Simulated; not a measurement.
# What LDA and CCSD(T) cost for C2H15GeNSi3

C2H15GeNSi3 (SMILES C[SiH](C)[N]([GeH3])[SiH2][SiH3]) has 22 atoms, and is taken here as neutral and with spin multiplicity 1. A run at the CCSD(T)/def2-TZVPP level (477 basis functions) needed 49 s, on one NVIDIA H100 GPU and 4 threads of an AMD EPYC 7R13 (Zen 3). Every run below took under a minute.

Neighbour distances include: Ge–N 1.85 Å, Si–Si 2.35 Å, Si–N 1.73 to 1.74 Å, Si–C 1.87 Å. Single points, computed with an electronic-structure code. Hardware for each run: one NVIDIA H100 GPU and 4 threads of an AMD EPYC 7R13 (Zen 3).

| Method | Basis | Energy (hartree) | Correlation energy (hartree) | HOMO–LUMO gap (eV) | Dipole (D) | Wall time | Notes |
| --- | --- | --- | --- | --- | --- | --- | --- |
| LDA | def2-TZVPP (477 functions) | −3077.69171 | – | 4.48 | – | 2.3 s |  |
| revPBE-D4 | def2-TZVPP (477 functions) | −3085.28626 | – | 4.72 | – | 2.5 s |  |
| B97M-V | def2-TZVPP (477 functions) | −3085.01856 | – | 5.14 | – | 3.6 s |  |
| r²SCAN-D4 | def2-TZVPP (477 functions) | −3085.45884 | – | 5.14 | 1.04 | 3.5 s | also forces |
| BHLYP-D4 | def2-TZVPP (477 functions) | −3085.55159 | – | 8.74 | – | 2.5 s |  |
| HSE06-D4 | def2-TZVPP (477 functions) | −3084.81375 | – | 5.91 | – | 2.8 s |  |
| PBE0-D4 | def2-TZVPP (477 functions) | −3084.84352 | – | 6.67 | – | 2.2 s |  |
| B2PLYP | def2-TZVPP (477 functions) | −3084.76059 | – | – | – | 7.0 s | 27 frozen orbitals |
| MP2 | def2-QZVPP (920 functions) | −3082.86413 | −1.54056 | – | – | 18 s | 27 frozen orbitals |
| RPA@PBE | def2-TZVPP (477 functions) | −3083.26012 | −2.12474 | – | – | 6.0 s | 27 frozen orbitals |
| CCSD(T) | def2-TZVPP (477 functions) | −3082.60337 | −1.35600 | – | – | 49 s | 27 frozen orbitals |

No ratio to LDA/def2-TZVPP is drawn for the higher levels, because of different settings or a GPU on a shared host.

The CCSD(T)/def2-TZVPP run was launched with `dft run in.yaml --threads 4 --pin off --events-out ev --progress --plain --max-ram 46080MiB --backend cuda --devices 0, --max-vram 37GiB`.

Each time is the wall time of a single run on a host shared with other jobs, which makes it rough. Other jobs may have used the GPU too. The times of the program are those of a development build of December 2026. Unless noted, its times include a search for a lower state from other starts. Results belong to these settings; their convergence is not shown here.
